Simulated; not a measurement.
What PBE and CCSD(T) cost for Li3Sn4

Li3Sn4 has 7 atoms, and is taken here with a charge of +1 and with spin multiplicity 1. A run at the CCSD(T)/def2-SVP level (131 basis functions) finished in 44 s, on 4 threads of an Arm Neoverse V2, building on an earlier run. Every run below took under a minute.

Neighbour distances: Sn–Sn 2.83 to 3.11 Å, Li–Sn 2.80 to 3.09 Å. Single points, computed with an electronic-structure code. Settings: no search from other starts. Hardware for each run: 4 threads of an Arm Neoverse V2.

Method        Basis                      Energy (hartree)  Correlation energy (hartree)  HOMO–LUMO gap (eV)  Wall time  Notes
LDA           def2-TZVP (242 functions)  −878.07761        –                             1.08                1.8 s      core potential; started from an earlier run
PBE-D4        def2-TZVP (242 functions)  −879.73474        –                             1.09                3.9 s      core potential; started from an earlier run; also forces
r²SCAN-D4     def2-TZVP (242 functions)  −880.09812        –                             1.28                8.0 s      core potential; started from an earlier run
HF            STO-3G (123 functions)     −23875.31615      –                             5.18                4.1 s
CAM-B3LYP-D4  def2-TZVP (242 functions)  −879.64390        –                             3.94                8.0 s      core potential; started from an earlier run
PBE0-D4       def2-TZVP (242 functions)  −879.76438        –                             2.26                8.5 s      core potential; started from an earlier run
ωB97M-V       def2-TZVP (242 functions)  −879.55371        –                             5.26                24 s       core potential; started from an earlier run
MP2           def2-TZVP (242 functions)  −877.15777        −1.42526                      –                   8.5 s      16 frozen orbitals; core potential; started from an earlier run
CCSD(T)       def2-SVP (131 functions)   −876.19590        −0.50259                      –                   44 s       16 frozen orbitals; core potential; started from an earlier run

No ratio to PBE-D4/def2-TZVP is drawn for the higher levels, since the runs differ in settings.

The CCSD(T)/def2-SVP run was launched with:
    dft run in.yaml --threads 4 --pin off --events-out ev --progress --plain --max-ram 4787MiB

Each time is the wall time of a single run on a host shared with other jobs, which makes it rough. The times of the program are those of a development build of December 2026. The results hold for the settings shown, and need not be converged.
